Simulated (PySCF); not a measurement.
# C2H7BSi2 at 5 levels of theory: results, times and hardware

C2H7BSi2 (SMILES B[SiH2][SiH2]C#C) has 12 atoms, and is taken here as neutral and with spin multiplicity 1. A run at the MP2/aug-cc-pVDZ level (186 basis functions) took 7.2 min in PySCF, on 1 thread of an Intel Xeon at 2.5 GHz (Skylake/Cascade Lake). Every run below took under ten minutes.

Neighbour distances include: Si–Si 2.34 Å, Si–C 1.85 Å, B–Si 1.93 Å, C–C 1.20 Å. Single points with forces, run with PySCF 2.14.0. Each run used 1 thread of an Intel Xeon at 2.5 GHz (Skylake/Cascade Lake).

| Method | Basis | Energy (hartree) | Correlation energy (hartree) | HOMO–LUMO gap (eV) | Dipole (D) | Wall time | Notes |
| --- | --- | --- | --- | --- | --- | --- | --- |
| r²SCAN | 6-31+G* (112 functions) | −683.98093 | – | 3.69 | 0.63 | 4.3 min |  |
| HF | def2-SVP (113 functions) | −682.00141 | – | 11.27 | 1.04 | 38 s |  |
| B3LYP | 6-31+G* (112 functions) | −684.16087 | – | 4.77 | 0.71 | 2.2 min |  |
| PBE0 | def2-SVP (113 functions) | −683.49644 | – | 5.17 | 0.68 | 3.1 min |  |
| MP2 | aug-cc-pVDZ (186 functions) | −682.81813 | −0.54721 | – | – | 7.2 min | 13 frozen orbitals |

No ratio to r²SCAN/6-31+G* is drawn for B3LYP/6-31+G*, PBE0/def2-SVP or MP2/aug-cc-pVDZ, because of different settings or possibly different loads on the hosts. A busy host probably lengthened the runs of r²SCAN/6-31+G* and PBE0/def2-SVP.

The MP2/aug-cc-pVDZ run was launched with `OMP_NUM_THREADS=1 python job.py`.

Times are wall-clock times, each measured once on a host shared with other jobs, which makes it rough. Results belong to these settings; their convergence is not shown here.
